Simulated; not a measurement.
# CH6BClOSn: results and run times by method

CH6BClOSn (SMILES [BH2][SnH]([Cl])[O]C) has 11 atoms, and is taken here as neutral and with spin multiplicity 1. A run at the CCSD(T)/def2-TZVPP level (269 basis functions) finished in 11 min, on 4 threads of an Arm Neoverse N1.

Neighbour distances include: Sn–Cl 2.35 Å, Sn–O 1.96 Å, B–Sn 2.24 Å, C–O 1.41 Å. Single points, computed with an electronic-structure code. Settings: core potential. Each run used 4 threads of an Arm Neoverse N1.

| Method | Basis | Energy (hartree) | Correlation energy (hartree) | HOMO–LUMO gap (eV) | Dipole (D) | Wall time | Notes |
| --- | --- | --- | --- | --- | --- | --- | --- |
| PBE-D4 | def2-TZVPP (269 functions) | −815.99153 | – | 2.08 | 2.35 | 5.5 s | also forces |
| r²SCAN-D4 | def2-TZVPP (269 functions) | −816.33321 | – | 2.70 | 2.50 | 10 s | also forces |
| B3LYP-D4 | def2-TZVPP (269 functions) | −816.47665 | – | 4.14 | 2.53 | 11 s | also forces |
| PBE0-D4 | def2-TZVPP (269 functions) | −816.05349 | – | 4.58 | – | 7.0 s |  |
| ωB97X-V | def2-TZVPP (269 functions) | −816.23725 | – | 9.25 | – | 17 s |  |
| B2PLYP | def2-TZVPP (269 functions) | −815.90823 | – | – | – | 13 s | 12 frozen orbitals |
| MP2 | def2-QZVPP (503 functions) | −815.15782 | −1.29351 | – | – | 45 s | 12 frozen orbitals |
| CCSD(T) | def2-TZVPP (269 functions) | −814.94654 | −1.10443 | – | – | 11 min | 12 frozen orbitals |

On like hardware and at like settings, r²SCAN-D4/def2-TZVPP took about 1.8 times as long as PBE-D4/def2-TZVPP, and B3LYP-D4/def2-TZVPP about 1.9 times. No ratio to PBE-D4/def2-TZVPP is drawn for the other higher levels, since the runs differ in settings.

The CCSD(T)/def2-TZVPP run was launched with `dft run in.yaml --threads 4 --pin off --events-out ev --progress --plain --max-ram 10444MiB`.

Each time is the wall time of a single run on a shared host, where other jobs can slow it. The times of the program are those of a development build of December 2026. Unless noted, its times include a search for a lower state from other starts. Results belong to these settings; their convergence is not shown here.
